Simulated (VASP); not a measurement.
# How long does r²SCAN take for CuGaP?

The system is a crystal of composition CuGaP. A run at the r²SCAN level (3 atoms, 10×10×6 k mesh) took 21 min in VASP, with 1 MPI rank on an AMD EPYC (Zen 5).

Cell: 3 atoms, space group P3m1, edges of 3.726, 3.726 and 6.041 Å, angles of 90°, 90° and 60°, 24.21 Å³ per atom. Single points with forces and stress, computed with VASP 6.6.1. Each one ran with 1 MPI rank on an AMD EPYC (Zen 5).
- RPBE+U (plane waves to 600 eV with PAW (Cu, Ga_d, P); 6×6×3 mesh; U = 3 eV on Cu; spin-polarised; also populations and fields on a grid): 1.9 min; no gap, pressure −7.5 GPa, largest force 0.509 eV/Å
- r²SCAN (plane waves to 660 eV with PAW (Cu, Ga_d, P); 10×10×6 mesh; no spin polarisation): 21 min; no gap, pressure −11.4 GPa, largest force 0.734 eV/Å

No ratio is drawn from the two times, since the runs differ in settings. The forces show that the atoms are well away from equilibrium. The time of r²SCAN includes a first step with PBE, which took 5.7 min.

Each step of the r²SCAN run was launched with `mpirun -np 1 vasp_std > vasp.out`.

Each time is the wall time of a single run on a host shared with other jobs, which makes it rough. The results hold for the settings shown, and need not be converged.
